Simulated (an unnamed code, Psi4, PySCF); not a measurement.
# What PBE and CCSD(T) cost for GaF3

GaF3 (SMILES [F][Ga]([F])[F]) has 4 atoms, and is taken here as neutral and with spin multiplicity 1.

Neighbour distances: Ga–F 1.72 Å. Single points, computed with the unnamed code. Hardware for each run: 4 threads of an Arm Neoverse V2.

| Method | Basis | Energy (hartree) | Correlation energy (hartree) | HOMO–LUMO gap (eV) | Wall time | Notes |
| --- | --- | --- | --- | --- | --- | --- |
| LDA | def2-TZVPP | −2219.71746 | – | 6.21 | 0.35 s |  |
| revPBE-D4 | def2-TZVPP | −2224.39915 | – | 6.36 | 0.50 s |  |
| B97M-V | def2-TZVPP | −2224.16026 | – | 7.04 | 2.2 s |  |
| r²SCAN-D4 | def2-TZVPP | −2224.51163 | – | 7.14 | 1.4 s | also forces |
| CAM-B3LYP-D4 | def2-TZVPP | −2224.69968 | – | 11.93 | 0.85 s |  |
| HSE06-D4 | def2-TZVPP | −2224.09099 | – | 8.63 | 0.85 s |  |
| PBE0-D4 | def2-TZVPP | −2224.10296 | – | 9.43 | 0.70 s |  |
| B2PLYP | def2-TZVPP | −2224.12920 | – | – | 1.3 s | 12 frozen orbitals |
| MP2 | def2-QZVPP | −2223.17326 | −1.28746 | – | 3.3 s | 12 frozen orbitals |
| RPA@PBE | def2-TZVPP | −2223.17725 | −1.42382 | – | 1.1 s | 12 frozen orbitals |
| CCSD(T) | def2-TZVPP | −2222.81746 | −0.98761 | – | 13 s | 12 frozen orbitals |

With matching settings and hardware, B2PLYP/def2-TZVPP took about 0.59 times as long as B97M-V/def2-TZVPP, RPA@PBE/def2-TZVPP about 0.52 times and CCSD(T)/def2-TZVPP about 5.7 times. A ratio under one can come from fewer iterations or a quieter host. No ratio to B97M-V/def2-TZVPP is drawn for the other higher levels, because of different settings or a very short run.

Another geometry was used too. Neighbour distances: Ga–F 1.73 Å. Single points, run with PySCF 2.14.0.

| Method | Basis | Energy (hartree) | HOMO–LUMO gap (eV) | Hardware | Notes |
| --- | --- | --- | --- | --- | --- |
| BP86 | x2c-TZVPPall (141 functions) | −2244.21002 | 6.12 | 1 thread, Intel Xeon at 2.5 GHz (Skylake/Cascade Lake) | sfX2C |
| G₀W₀@rSCAN | ADZP (131 functions) | – | 13.55 | 1 thread, AMD EPYC 7R43 (Zen 3) | density fitting |

The GW gap is that between quasiparticle levels.

Neighbour distances: Ga–F 1.73 Å. Single points, computed with the unnamed code.

| Method | Basis | Energy (hartree) | Wall time | Hardware | Notes |
| --- | --- | --- | --- | --- | --- |
| PBE-D4 | def2-TZVPP | −2224.07025 | 0.43 s | 8 threads, Arm Neoverse V2 | also forces |
| MP2 | def2-QZVPP | −2222.78569 | 4.0 s | 1 × NVIDIA H100 + 2 threads, AMD EPYC 7R13 (Zen 3) |  |
| CCSD(T) | def2-TZVPP | −2222.66931 | 14 s | 1 × NVIDIA H100 + 2 threads, AMD EPYC 7R13 (Zen 3) |  |

No ratio to PBE-D4/def2-TZVPP is drawn for MP2/def2-QZVPP or CCSD(T)/def2-TZVPP, since the runs differ in hardware and settings.

Neighbour distances: Ga–F 1.72 Å. Single points, run with Psi4 1.11. Settings: density fitting. Each run used 2 threads of an Intel Xeon at 2.5 GHz (Skylake/Cascade Lake).

| Method | Basis | Energy (hartree) | Correlation energy (hartree) | HOMO–LUMO gap (eV) | Notes |
| --- | --- | --- | --- | --- | --- |
| PBE-D4 | def2-TZVPP (141 functions) | −2224.07012 | – | 6.29 |  |
| r²SCAN-D4 | def2-TZVPP (141 functions) | −2224.51171 | – | 7.14 |  |
| ωB97M-V | def2-TZVPP (141 functions) | −2224.47071 | – | 13.98 |  |
| MP2 | def2-QZVPP (260 functions) | −2223.17283 | −1.28718 | – | 12 frozen orbitals; density fitting for correlation |
| CCSD(T) | def2-TZVPP (141 functions) | −2222.81794 | −0.98821 | – | 12 frozen orbitals; density fitting for correlation |

No ratio to PBE-D4/def2-TZVPP is drawn for the higher levels, since the runs differ in settings.

The CCSD(T)/def2-TZVPP (Psi4) run was launched with `python f3ga.py`.

Each time is the wall time of a single run on a host shared with other jobs, which makes it rough. Other jobs may have used the GPU too. The unnamed code was a development build of December 2026, and later builds may differ in speed. Unless noted, its times include a search for a lower state from other starts. The results hold for the settings shown, and need not be converged.
